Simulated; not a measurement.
How long does HSE06 take for Li31CCl32?

The system is a supercell of composition Li31CCl32 with a charge of +1 per cell. A run at the HSE06 level (64 atoms, 1×1×1 shifted k mesh) finished in 2.9 min, on 7 threads of an Arm Neoverse V2. Every run below took under five minutes.

Starting cell: 64 atoms, edges of 10.133 Å, angles of 90°, 16.26 Å³ per atom. Relaxation of the atoms, run with an electronic-structure code. Further output: populations. Settings: plane waves to 420 eV with PAW; a 1×1×1 shifted k mesh; no spin polarisation; symmetry off. PBEsol took 55 s on 7 threads of an Arm Neoverse V2. Result: gap 2.88 eV.

Cell: 64 atoms, edges of 10.133 Å, angles of 90°, 16.26 Å³ per atom. Its atoms' positions may differ from those above. Single point with forces, populations and analysis of states, computed with an electronic-structure code. Settings: plane waves to 420 eV with PAW; a 1×1×1 shifted k mesh; no spin polarisation; symmetry off. HSE06 took 2.9 min on 7 threads of an Arm Neoverse V2. Result: gap 4.25 eV, largest force 0.355 eV/Å.

The HSE06 run was launched with:
    dft run in.yaml --threads 7 --pin off --max-ram 13300MiB --runs-dir r --events-out ev --progress --plain

Each time is the wall time of a single run on a host shared with other jobs, which makes it rough. The times of the program are those of a development build of December 2026. Gaps lie between the cell's highest filled and lowest empty level on the k mesh. Results belong to these settings; their convergence is not shown here.
